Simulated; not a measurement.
# Timings for Si2H3Cl2: r²SCAN, CCSD(T) and more

Si2H3Cl2 (SMILES [SiH3][Si+](Cl)Cl) has 7 atoms, and is taken here with a charge of +1 and with spin multiplicity 1. A run at the CCSD(T)/def2-SVP level (87 basis functions) took 3.0 s, on 1 thread of an Intel Xeon 6975P-C (Granite Rapids). Every run below took under ten seconds.

Neighbour distances: Si–Cl 1.99 Å, Si–Si 2.38 Å, Si–H 1.48 to 1.49 Å. Single points, computed with an electronic-structure code. Hardware for each run: 1 thread of an Intel Xeon 6975P-C (Granite Rapids).

| Method | Basis | Energy (hartree) | Correlation energy (hartree) | HOMO–LUMO gap (eV) | Wall time | Notes |
| --- | --- | --- | --- | --- | --- | --- |
| PBE0 | def2-TZVPD (205 functions) | −1500.47682 | – | 6.00 | 9.6 s | also forces |
| MP2 | def2-TZVPP (210 functions) | −1499.06211 | −0.59076 | – | 4.8 s | 20 frozen orbitals |
| CCSD(T) | def2-SVP (87 functions) | −1498.44796 | −0.50901 | – | 3.0 s | 20 frozen orbitals |

No ratio to PBE0/def2-TZVPD is drawn for MP2/def2-TZVPP or CCSD(T)/def2-SVP, since the runs differ in settings.

Another geometry was used too. Neighbour distances: Si–Cl 1.97 Å, Si–Si 2.38 Å, Si–H 1.46 to 1.47 Å. Single point, run with an electronic-structure code. Settings: def2-SVP (87 functions); no search from other starts. r²SCAN-D4 took 1.6 s on 1 thread of an Intel Xeon 6975P-C (Granite Rapids). Result: energy −1500.38444 hartree, HOMO–LUMO gap 4.57 eV.

The CCSD(T)/def2-SVP run was launched with `dft run input.yaml --threads 1 --pin off --max-ram 2610MiB --events-out events.jsonl --progress --plain --runs-dir runs`.

Times are wall-clock times, each measured once on a host shared with other jobs, which makes it rough. The times of the program are those of a development build of December 2026. Unless noted, its times include a search for a lower state from other starts. Results belong to these settings; their convergence is not shown here.
